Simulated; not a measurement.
# Sn6C6: results and run times by method

The system is a slab of composition Sn6C6. A run at the HSE06 level (12 atoms, 4×3×1 k mesh) took 66 s, on one NVIDIA H100 GPU and 2 threads of an AMD EPYC 7R13 (Zen 3). Every run below took under five minutes.

Cell: 12 atoms, edges of 3.560, 5.034 and 21.899 Å, angles of 90°. Single points with forces, populations and analysis of states, run with an electronic-structure code. Settings: a 4×3×1 k mesh; no spin polarisation. Hardware for each run: one NVIDIA H100 GPU and 2 threads of an AMD EPYC 7R13 (Zen 3).
- r²SCAN (plane waves to 500 eV with PAW): 19 s; gap 0.88 eV, largest force 0.148 eV/Å
- HSE06 (plane waves to 420 eV with PAW): 66 s; gap 1.30 eV, largest force 0.195 eV/Å

No cost ratio is given, since the runs differ in settings.

The HSE06 run was launched with `dft run in.yaml --threads 2 --pin off --max-ram 20900MiB --runs-dir r --events-out ev --progress --plain --backend cuda --devices 0, --max-vram 18GiB`.

Times are wall-clock times, each measured once on a shared host, where other jobs can slow it. Other jobs may have used the GPU too. The program was a development build of December 2026, and later builds may differ in speed. Gaps lie between the cell's highest filled and lowest empty level on the k mesh. The results hold for the settings shown, and need not be converged.
